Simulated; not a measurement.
# InPNF at 2 levels of theory: results, times and hardware

InPNF has 4 atoms, and is taken here as neutral and with spin multiplicity 1. A run at the r²SCAN-D4/def2-SVP level (72 basis functions) finished in 4.2 s, on 1 thread of an AMD EPYC (Zen 3). Every run below took under ten seconds.

Neighbour distances: In–F 2.34 Å, In–N 2.43 Å, P–N 1.47 Å. Single points, computed with an electronic-structure code. Each one ran with 1 thread of an AMD EPYC (Zen 3).

| Method | Basis | Energy (hartree) | HOMO–LUMO gap (eV) | Wall time | Notes |
| --- | --- | --- | --- | --- | --- |
| r²SCAN-D4 | def2-SVP (72 functions) | −685.85037 | 3.32 | 4.2 s | no search from other starts; core potential |
| HF | STO-3G (46 functions) | −6171.45674 | – | 1.9 s |  |

No cost ratio is given, since the runs differ in settings.

The r²SCAN-D4/def2-SVP run was launched with `dft run input.yaml --threads 1 --pin off --max-ram 2610MiB --events-out events.jsonl --progress --plain --runs-dir runs`.

Each time is the wall time of a single run on a host shared with other jobs, which makes it rough. The program was a development build of December 2026, and later builds may differ in speed. Unless noted, its times include a search for a lower state from other starts. Results belong to these settings; their convergence is not shown here.
